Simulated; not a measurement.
# C2H9GaGeO at 2 levels of theory: results, times and hardware

C2H9GaGeO has 14 atoms, and is taken here as neutral and with spin multiplicity 1. A run at the r²SCAN-D4/def2-SVP level (151 basis functions) finished in 4.2 s, on 2 threads of an Arm Neoverse V2.

Neighbour distances include: Ga–O 2.32 Å, Ge–C 1.99 Å, Ga–C 2.16 Å, C–O 1.42 Å. Single points, run with an electronic-structure code. Hardware for each run: 2 threads of an Arm Neoverse V2.
- r²SCAN-D4 (def2-SVP, 151 functions; no search from other starts): 4.2 s; energy −4157.93139 hartree, HOMO–LUMO gap 3.00 eV
- HF (STO-3G, 60 functions): 2.6 s; energy −4106.46871 hartree

No cost ratio is given, since the runs differ in settings.

The r²SCAN-D4/def2-SVP run was launched with `dft run input.yaml --threads 2 --pin off --max-ram 5220MiB --events-out events.jsonl --progress --plain --runs-dir runs`.

Times are wall-clock times, each measured once on a host shared with other jobs, which makes it rough. The times of the program are those of a development build of December 2026. Unless noted, its times include a search for a lower state from other starts. The results hold for the settings shown, and need not be converged.
